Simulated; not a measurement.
# How long does r²SCAN take for C4H7BCl2?

C4H7BCl2 (SMILES ClB(Cl)C1CCC1) has 14 atoms, and is taken here as neutral and with spin multiplicity 1. A run at the r²SCAN-D4/def2-SVP level (141 basis functions) took 1.7 s, on 4 threads of an Arm Neoverse V2. Every run below took under ten seconds.

Neighbour distances: B–Cl 1.72 Å, C–C 1.53 to 1.56 Å, B–C 1.58 Å, C–H 1.09 Å. Single points, computed with an electronic-structure code. Each run used 4 threads of an Arm Neoverse V2.

| Method | Basis | Energy (hartree) | Wall time | Notes |
| --- | --- | --- | --- | --- |
| r²SCAN-D4 | def2-SVP (141 functions) | −1101.36241 | 1.7 s | no search from other starts |
| HF | STO-3G (50 functions) | −1087.32350 | 0.16 s |  |

No ratio is drawn from the two times, since the runs differ in settings.

The r²SCAN-D4/def2-SVP run was launched with `dft run input.yaml --threads 4 --pin off --max-ram 7830MiB --events-out events.jsonl --progress --plain --runs-dir runs`.

Each time is the wall time of a single run on a host shared with other jobs, which makes it rough. The program was a development build of December 2026, and later builds may differ in speed. Unless noted, its times include a search for a lower state from other starts. The results hold for the settings shown, and need not be converged.
